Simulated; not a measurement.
# PNH3: results and run times by method

PNH3 has 5 atoms, and is taken here as neutral and with spin multiplicity 4, which need not be its ground state. A run at the CCSDT(Q)/cc-pVDZ level (47 basis functions) finished in 2.8 min, on 1 thread of an Arm Neoverse N1. Every run below took under five minutes.

Neighbour distances: P–N 1.69 Å, P–H 1.42 Å, N–H 1.01 Å. Single points, run with an electronic-structure code. Each one ran with 1 thread of an Arm Neoverse N1.

| Method | Basis | Energy (hartree) | Correlation energy (hartree) | Wall time | Notes |
| --- | --- | --- | --- | --- | --- |
| PBE | cc-pVDZ (47 functions) | −397.43918 | – | 2.5 s | unrestricted |
| r²SCAN | cc-pVDZ (47 functions) | −397.61247 | – | 7.0 s | unrestricted |
| HF | cc-pVDZ (47 functions) | −396.71729 | – | 1.2 s | unrestricted |
| B3LYP | cc-pVDZ (47 functions) | −397.67912 | – | 3.5 s | unrestricted |
| PBE0 | cc-pVDZ (47 functions) | −397.47131 | – | 3.0 s | unrestricted |
| ωB97M-V | cc-pVDZ (47 functions) | −397.59951 | – | 14 s | unrestricted |
| B2PLYP | cc-pVDZ (47 functions) | −397.46503 | – | 4.2 s | 6 frozen orbitals; unrestricted |
| MP2 | cc-pVDZ (47 functions) | −396.98762 | −0.27033 | 1.2 s | no frozen orbitals; unrestricted |
| RPA@PBE | cc-pVDZ (47 functions) | −397.15180 | −0.46321 | 4.1 s | 6 frozen orbitals; unrestricted |
| FIC-NEVPT4(SD)(5,7) | STO-3G (17 functions) | −392.10674 | – | 0.93 s | restricted open-shell; no search from other starts |
| CCSD(T) | cc-pVDZ (47 functions) | −397.01524 | −0.29795 | 8.0 s | 6 frozen orbitals; unrestricted |
| CCSDT(Q) | cc-pVDZ (47 functions) | −397.01723 | −0.29993 | 2.8 min | 6 frozen orbitals; unrestricted |

No ratio to PBE/cc-pVDZ is drawn for the higher levels, because of different settings or searches for a lower state. CCSDT(Q)/cc-pVDZ lies 1.99 millihartree below CCSD(T)/cc-pVDZ.

The CCSDT(Q)/cc-pVDZ run was launched with `dft run in.yaml --threads 1 --pin off --events-out ev --progress --plain --max-ram 2393MiB`.

Times are wall-clock times, each measured once on a host shared with other jobs, which makes it rough. The program was a development build of December 2026, and later builds may differ in speed. Unless noted, its times include a search for a lower state from other starts. The results hold for the settings shown, and need not be converged.
